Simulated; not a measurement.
# RbAsTe3 at 2 levels of theory: results, times and hardware

The system is a crystal of composition RbAsTe3. A relaxation of cell and atoms at the r²SCAN+rVV10 level (5 atoms, 6×6×6 k mesh) needed 2.2 min, on 2 threads of an Arm Neoverse V1. Every run below took under five minutes.

Starting cell: 5 atoms, space group I-4m2, edges of 7.032 Å, angles of 132°, 132° and 70.2°, 37.64 Å³ per atom. Relaxation of cell and atoms, run with an electronic-structure code. Settings: plane waves to 500 eV with PAW; a 6×6×6 k mesh; no spin polarisation. r²SCAN+rVV10 took 2.2 min on 2 threads of an Arm Neoverse V1. Result: relaxed volume 37.81 Å³/atom, no gap.

Starting cell: 5 atoms, space group I-4m2, edges of 7.745 Å, angles of 138.9°, 138.9° and 59.5°, 39.75 Å³ per atom. Relaxation of cell and atoms, run with an electronic-structure code. Further output: fields on a grid. Settings: plane waves to 420 eV with PAW; a 6×6×6 k mesh; no spin polarisation. PBEsol took 2.8 min on 2 threads of an Arm Neoverse V1. Result: relaxed volume 37.64 Å³/atom, no gap.

The r²SCAN+rVV10 run was launched with `dft run input.yaml --threads 2 --pin off --max-ram 2211MiB --backend cpu --events-out ev --progress --plain --runs-dir out`.

Times are wall-clock times, each measured once on a host shared with other jobs, which makes it rough. The times of the program are those of a development build of December 2026. The results hold for the settings shown, and need not be converged.
